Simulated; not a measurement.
# The cost of calculations on RhCu3

The system is a crystal of composition RhCu3. A relaxation of cell and atoms at the r²SCAN level (8 atoms, 8×8×8 k mesh) took 1.9 min, on 1 thread of a virtual AMD Turin (Zen 5). Every run below took under five minutes.

Starting cell: 8 atoms, space group Pm-3n, edges of 4.628 Å, angles of 90°, 12.39 Å³ per atom. Relaxations of cell and atoms, computed with an electronic-structure code. Settings: no spin polarisation.

| Method | Basis | k mesh | Relaxed volume (Å³/atom) | Gap (eV) | Wall time | Hardware | Notes |
| --- | --- | --- | --- | --- | --- | --- | --- |
| PBE | PAW, 420 eV | 4×4×4 | 12.89 | none | 14 s | 1 thread, Intel Xeon 6975P-C (Granite Rapids) |  |
| r²SCAN | PAW, 500 eV | 8×8×8 | 12.42 | none | 1.9 min | 1 thread, virtual AMD Turin (Zen 5) | also fields on a grid |

No cost ratio is given, since the runs differ in hardware and settings.

The r²SCAN run was launched with `dft run input.yaml --threads 1 --pin off --max-ram 3072MiB --backend cpu --events-out ev --progress --plain --runs-dir out`.

Each time is the wall time of a single run on a host shared with other jobs, which makes it rough. The times of the program are those of a development build of December 2026. The results hold for the settings shown, and need not be converged.
